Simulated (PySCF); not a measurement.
# The cost of calculations on C4H9BO

C4H9BO has 15 atoms, and is taken here as neutral and with spin multiplicity 1. An NMR calculation at the PBE0/pcSseg-1 level (147 basis functions) finished in 18 s in PySCF, on 1 thread of an Arm Neoverse V1. Every run below took under a minute.

Neighbour distances: C–O 1.13 Å, B–C 1.56 to 1.64 Å, C–H 1.10 Å. NMR calculations, run with PySCF 2.14.0 (with in-house routines). Settings: pcSseg-1 (147 functions); density fitting. Hardware for each run: 1 thread of an Arm Neoverse V1.

| Method | Mean C shielding (ppm) | Mean H shielding (ppm) | HOMO–LUMO gap (eV) | Wall time | Notes |
| --- | --- | --- | --- | --- | --- |
| KT2 | 131.6 | 31.00 | 4.83 | 21 s |  |
| PBE0 | 129.2 | 31.15 | 6.98 | 18 s | also field gradients and fields on a grid |

No cost ratio is given, since the runs differ in settings.

Times are wall-clock times, each measured once on a shared host, where other jobs can slow it. The results hold for the settings shown, and need not be converged.
